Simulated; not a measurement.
# What PBE and HSE06 cost for In62SnP64

The system is a supercell of composition In62SnP64 with a charge of −2 per cell. A run at the HSE06 level (127 atoms, 1×1×1 k mesh) finished in 42 s, on one NVIDIA H100 GPU and 4 threads of an AMD EPYC 7R13 (Zen 3), building on an earlier run.

Cell: 127 atoms, edges of 16.711 Å, angles of 60°, 25.98 Å³ per atom. Single points with forces, computed with an electronic-structure code. Settings: no spin polarisation. Hardware for each run: one NVIDIA H100 GPU and 4 threads of an AMD EPYC 7R13 (Zen 3).

| Method | Basis | k mesh | Gap (eV) | Largest force (eV/Å) | Wall time | Notes |
| --- | --- | --- | --- | --- | --- | --- |
| PBE | PAW (an earlier set), 420 eV | 2×2×2 shifted | 0.91 | 0.124 | 53 s | started from an earlier run; also populations and analysis of states |
| r²SCAN | PAW (an earlier set), 500 eV | 2×2×2 shifted | 1.22 | 0.306 | 20 s |  |
| HSE06 | PAW (an earlier set), 420 eV | 1×1×1 | 1.14 | 0.535 | 42 s | started from an earlier run; also populations and analysis of states |

No ratio to PBE is drawn for r²SCAN or HSE06, since the runs differ in settings.

Times are wall-clock times, each measured once on a shared host, where other jobs can slow it. Other jobs may have used the GPU too. The times of the program are those of a development build of December 2026. Gaps lie between the cell's highest filled and lowest empty level on the k mesh. Results belong to these settings; their convergence is not shown here.
